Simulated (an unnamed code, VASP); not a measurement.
# The cost of calculations on YB3N4

The system is a crystal of composition YB3N4. A run at the HSE06 level (8 atoms, 4×6×4 k mesh) took 76 s in the unnamed code, on 4 threads of an Arm Neoverse V2.

Cell: 8 atoms, space group Pm, edges of 4.488, 2.640 and 6.010 Å, angles of 90°, 91.2° and 90°, 8.90 Å³ per atom. Single points with forces, stress and bands on a path, computed with the unnamed code. Settings: no spin polarisation. Hardware for each run: 4 threads of an Arm Neoverse V2.

| Method | Basis | k mesh | Gap (eV) | Pressure (GPa) | Largest force (eV/Å) | Wall time | Notes |
| --- | --- | --- | --- | --- | --- | --- | --- |
| PBE | PAW, 420 eV | 6×10×4 | none | 3.1 | 0.303 | 6.8 s | also fields on a grid |
| r²SCAN | PAW, 500 eV | 6×10×4 | none | 0.0 | 0.060 | 11 s |  |
| HSE06 | PAW, 420 eV | 4×6×4 | 0.40 | −2.0 | 0.184 | 76 s | also fields on a grid |

No ratio to PBE is drawn for r²SCAN or HSE06, since the runs differ in settings.

Starting cell: 8 atoms, space group Pm, edges of 4.496, 2.643 and 6.083 Å, angles of 90°, 91.2° and 90°, 9.03 Å³ per atom. Relaxation of cell and atoms, run with VASP 6.6.1. Settings: plane waves to 660 eV with PAW (B, N, Y_sv); a 6×8×4 k mesh; no spin polarisation; r²SCAN. Result: relaxed volume 8.91 Å³/atom, no gap.

The HSE06 run was launched with `dft run input.yaml --threads 4 --pin off --max-ram 6451MiB --backend cpu --events-out ev --progress --plain --runs-dir out`.

Each time is the wall time of a single run on a shared host, where other jobs can slow it. The times of the unnamed code are those of a development build of December 2026. Gaps are read on the k mesh, which can miss the band edges. The results hold for the settings shown, and need not be converged.
